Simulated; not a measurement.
# The cost of calculations on CH5NNa

CH5NNa has 8 atoms, and is taken here with a charge of +1 and with spin multiplicity 1. A run at the CCSD(T)/def2-TZVPP level (164 basis functions) took 4.4 s, on 2 threads of an AMD EPYC 9R45 (Zen 5). Every run below took under ten seconds.

Neighbour distances: Na–C 2.39 Å, C–N 1.52 Å, N–H 1.02 Å, C–H 1.10 Å. Single points, run with an electronic-structure code. Settings: def2-TZVPP (164 functions). Each one ran with 2 threads of an AMD EPYC 9R45 (Zen 5).

| Method | Energy (hartree) | Correlation energy (hartree) | HOMO–LUMO gap (eV) | Wall time | Notes |
| --- | --- | --- | --- | --- | --- |
| PBE-D4 | −257.71889 | – | – | 0.60 s |  |
| r²SCAN-D4 | −257.87102 | – | – | 1.0 s |  |
| B3LYP-D4 | −257.98336 | – | – | 0.85 s |  |
| PBE0-D4 | −257.74557 | – | 5.49 | 0.75 s |  |
| ωB97M-V | −257.89216 | – | – | 2.3 s |  |
| CCSD(T) | −257.51482 | −0.61396 | – | 4.4 s | 3 frozen orbitals |

At the same numerical settings on the same kind of machine, ωB97M-V took about 2.3 times as long as r²SCAN-D4, and CCSD(T) about 4.4 times. No ratio to r²SCAN-D4 is drawn for B3LYP-D4 or PBE0-D4, because of a very short run.

The CCSD(T) run was launched with `dft run in.yaml --threads 2 --pin off --events-out ev --progress --plain --max-ram 4352MiB`.

Times are wall-clock times, each measured once on a host shared with other jobs, which makes it rough. The program was a development build of December 2026, and later builds may differ in speed. Unless noted, its times include a search for a lower state from other starts. Results belong to these settings; their convergence is not shown here.
